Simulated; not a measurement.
# BN2H2: results and run times by method

BN2H2 has 5 atoms, and is taken here as neutral and with spin multiplicity 2. A run at the r²SCAN-D4/def2-SVP level (52 basis functions) took 1.0 s, on 2 threads of an Arm Neoverse V2. Every run below took under ten seconds.

Neighbour distances: N–N 1.16 Å, B–N 1.59 Å, B–H 1.17 Å. Single points, run with an electronic-structure code. Settings: unrestricted. Each run used 2 threads of an Arm Neoverse V2.

| Method | Basis | Energy (hartree) | Wall time | Notes |
| --- | --- | --- | --- | --- |
| r²SCAN-D4 | def2-SVP (52 functions) | −135.29376 | 1.0 s | no search from other starts |
| HF | STO-3G (17 functions) | −132.94053 | 0.14 s |  |

No cost ratio is given, since the runs differ in settings.

The r²SCAN-D4/def2-SVP run was launched with `dft run input.yaml --threads 2 --pin off --max-ram 4350MiB --events-out events.jsonl --progress --plain --runs-dir runs`.

Each time is the wall time of a single run on a host shared with other jobs, which makes it rough. The times of the program are those of a development build of December 2026. Unless noted, its times include a search for a lower state from other starts. The results hold for the settings shown, and need not be converged.
